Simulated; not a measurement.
# The cost of calculations on C4H9I

C4H9I (SMILES CC(C)(C)I) has 14 atoms, and is taken here as neutral and with spin multiplicity 3, which need not be its ground state. A run at the B3LYP-D4/def2-TZVP level (228 basis functions) needed 9.4 min, on 4 threads of an Intel Xeon at 2.5 GHz (Skylake/Cascade Lake). Every run below took under ten minutes.

Neighbour distances: C–I 2.23 Å, C–C 1.52 Å, C–H 1.09 to 1.10 Å. Single point with forces, computed with an electronic-structure code. Settings: def2-TZVP (228 functions); unrestricted; core potential. B3LYP-D4 took 9.4 min on 4 threads of an Intel Xeon at 2.5 GHz (Skylake/Cascade Lake). Result: energy −455.58909 hartree, dipole 0.85 D.

Another geometry was used too. Neighbour distances: C–I 2.21 Å, C–C 1.52 Å, C–H 1.09 Å. Single point, run with an electronic-structure code. Settings: def2-SVP (127 functions); unrestricted; no search from other starts; core potential. r²SCAN-D4 took 46 s on 2 threads of an Arm Neoverse V1. Result: energy −455.29642 hartree.

The B3LYP-D4/def2-TZVP run was launched with `dft run input.yaml --threads 4 --pin off --max-ram 11264MiB --backend cpu --events-out ev --progress --plain --runs-dir out`.

Times are wall-clock times, each measured once on a shared host, where other jobs can slow it. The program was a development build of December 2026, and later builds may differ in speed. Unless noted, its times include a search for a lower state from other starts. Results belong to these settings; their convergence is not shown here.
